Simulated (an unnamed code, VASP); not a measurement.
# Timings for LiPH2O3: PBE and r²SCAN

The system is a periodic cell of composition LiPH2O3. A run at the r²SCAN level (28 atoms, 2×5×4 k mesh) took 81 s in the unnamed code, on 1 thread of an Intel Xeon Platinum 8488C (Sapphire Rapids).

Cell: 28 atoms, space group Pna2_1, edges of 11.176, 5.135 and 5.260 Å, angles of 90°, 10.78 Å³ per atom. Single points with forces, stress, populations and field gradients, run with the unnamed code. Settings: a 2×5×4 k mesh; no spin polarisation. Each one ran with 1 thread of an Intel Xeon Platinum 8488C (Sapphire Rapids).

| Method | Basis | Gap (eV) | Pressure (GPa) | Largest force (eV/Å) | Wall time |
| --- | --- | --- | --- | --- | --- |
| PBE | PAW, 420 eV | 7.02 | 0.2 | 0.166 | 43 s |
| r²SCAN | PAW, 500 eV | 7.61 | −3.8 | 0.538 | 81 s |

No cost ratio is given, since the runs differ in settings.

The cell is the same as above. Single point with forces, stress and field gradients, run with VASP 6.6.1. Settings: plane waves to 520 eV with PAW (H, Li_sv, O, P); a 2×5×4 k mesh; no spin polarisation; r²SCAN on one NVIDIA H100 GPU and 1 MPI rank on an AMD EPYC 7R13 (Zen 3). Result: gap 7.60 eV, largest force 0.609 eV/Å.

The forces show that the atoms are well away from equilibrium.

The r²SCAN (unnamed code) run was launched with `dft run input.yaml --threads 1 --pin off --max-ram 2560MiB --backend cpu --events-out ev --progress --plain --runs-dir out`.

Times are wall-clock times, each measured once on a shared host, where other jobs can slow it. The times of the unnamed code are those of a development build of December 2026. Gaps are read on the k mesh, which can miss the band edges. Results belong to these settings; their convergence is not shown here.
